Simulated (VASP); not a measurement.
# The cost of calculations on In3H

The system is a crystal of composition In3H. A run at the r²SCAN level (4 atoms, 8×8×8 k mesh) needed 2.8 min in VASP, with 1 MPI rank on an Intel Xeon.

Starting cell: 4 atoms, space group Pm-3m, edges of 4.530 Å, angles of 90°, 23.24 Å³ per atom. Relaxation of cell and atoms, run with VASP 6.6.1. Settings: plane waves to 600 eV with PAW (H, In_d); a 10×10×10 k mesh; no spin polarisation. PBE took 2.9 min with 1 MPI rank on an Intel Xeon. Result: relaxed volume 22.85 Å³/atom, no gap.

Another cell: 4 atoms, space group Pm-3m, edges of 4.318 Å, angles of 90°, 20.12 Å³ per atom. Single point with fields on a grid, computed with VASP 6.6.1. Settings: plane waves to 550 eV with PAW (H, In_d); an 8×8×8 k mesh; no spin polarisation. r²SCAN took 2.8 min with 1 MPI rank on an Intel Xeon. Result: no gap, pressure 4.0 GPa.

The time of r²SCAN includes a first step with PBE, which took 44 s.

Each step of the r²SCAN run was launched with `mpirun -np 1 vasp_std > vasp.out`.

Each time is the wall time of a single run on a shared host, where other jobs can slow it. The results hold for the settings shown, and need not be converged.
